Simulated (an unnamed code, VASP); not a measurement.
# The cost of calculations on MnGeO3

The system is a crystal of composition MnGeO3. A run at the r²SCAN level (10 atoms, 4×4×4 k mesh) needed 31 min in VASP, with 1 MPI rank on an Intel Xeon.

Starting cell: 10 atoms, space group R-3, edges of 5.584 Å, angles of 53.4°, 10.40 Å³ per atom. Relaxation of cell and atoms, computed with the unnamed code. Further output: populations. Settings: plane waves to 420 eV with PAW; a 6×6×6 k mesh; spin-polarised; PBE. Result: relaxed volume 10.81 Å³/atom, gap 0.60 eV, net moment 10.00 μB.

Another cell: 10 atoms, space group R-3, edges of 5.606 Å, angles of 53.4°, 10.53 Å³ per atom. Single point with forces, stress and populations, run with VASP 6.6.1. Settings: plane waves to 660 eV with PAW (Ge_d, Mn_pv, O); a 4×4×4 k mesh; spin-polarised; symmetry off. r²SCAN took 31 min with 1 MPI rank on an Intel Xeon. Result: gap 2.07 eV, pressure −1.4 GPa, largest force 0.218 eV/Å.

The time of r²SCAN includes a first step with PBE, which took 10 min.

Each step of the r²SCAN run was launched with `mpirun -np 1 vasp_std > vasp.out`.

Each time is the wall time of a single run on a host shared with other jobs, which makes it rough. Gaps are read on the k mesh, which can miss the band edges. The results hold for the settings shown, and need not be converged.
